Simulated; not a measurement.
# Timings for MgSc: PBE and r²SCAN

The system is a crystal of composition MgSc. A relaxation of cell and atoms at the r²SCAN level (4 atoms, 10×14×10 k mesh) needed 5.2 min, on 1 thread of a virtual AMD Turin (Zen 5).

Starting cell: 4 atoms, space group Pmma, edges of 5.199, 3.363 and 5.349 Å, angles of 90°, 23.38 Å³ per atom. Relaxations of cell and atoms, computed with an electronic-structure code. Settings: a 10×14×10 k mesh; no spin polarisation.
- PBE (plane waves to 420 eV with PAW): 5.0 min on 1 thread of an Arm Neoverse V1; relaxed volume 23.29 Å³/atom, no gap
- r²SCAN (plane waves to 500 eV with PAW): 5.2 min on 1 thread of a virtual AMD Turin (Zen 5); relaxed volume 23.28 Å³/atom, no gap

No cost ratio is given, since the runs differ in hardware and settings.

The r²SCAN run was launched with `dft run input.yaml --threads 1 --pin off --max-ram 3072MiB --backend cpu --events-out ev --progress --plain --runs-dir out`.

Each time is the wall time of a single run on a host shared with other jobs, which makes it rough. The program was a development build of December 2026, and later builds may differ in speed. The results hold for the settings shown, and need not be converged.
